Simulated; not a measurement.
# C2H5AlCaO at 2 levels of theory: results, times and hardware

C2H5AlCaO has 10 atoms, and is taken here as neutral and with spin multiplicity 1. A run at the r²SCAN-D4/def2-SVP level (109 basis functions) finished in 2.6 s, on 2 threads of an Arm Neoverse V2.

Neighbour distances include: Ca–Al 2.92 Å, Ca–O 1.98 Å, Ca–C 2.83 to 2.93 Å, Al–O 1.63 Å. Single points, computed with an electronic-structure code. Each one ran with 2 threads of an Arm Neoverse V2.

| Method | Basis | Energy (hartree) | Wall time | Notes |
| --- | --- | --- | --- | --- |
| r²SCAN-D4 | def2-SVP (109 functions) | −1074.05587 | 2.6 s | no search from other starts |
| HF | STO-3G (42 functions) | −1060.43395 | 0.20 s |  |

No cost ratio is given, since the runs differ in settings.

The r²SCAN-D4/def2-SVP run was launched with `dft run input.yaml --threads 2 --pin off --max-ram 4350MiB --events-out events.jsonl --progress --plain --runs-dir runs`.

Each time is the wall time of a single run on a host shared with other jobs, which makes it rough. The program was a development build of December 2026, and later builds may differ in speed. Unless noted, its times include a search for a lower state from other starts. The results hold for the settings shown, and need not be converged.
